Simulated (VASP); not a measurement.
UBi2O6: results and run times by method

The system is a crystal of composition UBi2O6. A run at the r²SCAN+U level (9 atoms, 8×8×3 k mesh) took 14 min in VASP, with 4 MPI ranks on an AMD EPYC 9R14 (Zen 4).

Cell: 9 atoms, space group P-3m1, edges of 4.045, 4.045 and 9.900 Å, angles of 90°, 90° and 120°, 15.59 Å³ per atom. Single points with forces, stress and populations, computed with VASP 6.6.1. Settings: spin-polarised.

Method    Basis                     k mesh   Gap (eV)  Pressure (GPa)  Largest force (eV/Å)  Wall time  Hardware                                                 Notes
PBE       PAW (Bi_d, O, U), 600 eV  8×8×3    1.20      −10.9           2.451                 7.1 min    1 MPI rank, Intel Xeon Platinum 8488C (Sapphire Rapids)
PBEsol+U  PAW (Bi_d, O, U), 600 eV  12×12×4  –         −14.3           2.422                 9.4 min    4 MPI ranks, Intel Xeon Platinum 8375C (Ice Lake)        U = 5 eV on U; total moment held
r²SCAN+U  PAW (Bi_d, O, U), 800 eV  8×8×3    1.31      −13.1           2.664                 14 min     4 MPI ranks, AMD EPYC 9R14 (Zen 4)                       U = 5 eV on U

No ratio to PBE is drawn for r²SCAN+U, since the runs differ in hardware and settings. The forces show that the atoms are well away from equilibrium. The time of r²SCAN+U includes a first step with PBE, which took 4.2 min.

Each step of the r²SCAN+U run was launched with:
    mpirun -np 4 vasp_std > vasp.out

Times are wall-clock times, each measured once on a shared host, where other jobs can slow it. Gaps are read on the k mesh, which can miss the band edges. Some runs may not have reached the lowest state. Results belong to these settings; their convergence is not shown here.
